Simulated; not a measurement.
Li5H4 at 3 levels of theory: results, times and hardware

Li5H4 has 9 atoms, and is taken here with a charge of +1 and with spin multiplicity 3, which need not be its ground state. A run at the PBE0-D4/def2-TZVP level (94 basis functions) finished in 1.0 s, on 4 threads of an Arm Neoverse V2.

Neighbour distances: Li–Li 2.48 to 2.98 Å, Li–H 1.69 to 1.84 Å. Single points, computed with an electronic-structure code. Settings: def2-TZVP (94 functions); unrestricted; no search from other starts. Each run used 4 threads of an Arm Neoverse V2.

Method     Energy (hartree)  Wall time  Notes
PBE-D4     −39.60858         0.95 s     started from an earlier run
r²SCAN-D4  −39.70319         1.7 s      started from an earlier run
PBE0-D4    −39.62198         1.0 s

No ratio to PBE-D4 is drawn for r²SCAN-D4 or PBE0-D4, because of different settings or a start from an earlier run.

The PBE0-D4 run was launched with:
    dft run in.yaml --threads 4 --pin off --events-out ev --progress --plain --max-ram 3916MiB

Each time is the wall time of a single run on a shared host, where other jobs can slow it. The times of the program are those of a development build of December 2026. Results belong to these settings; their convergence is not shown here.
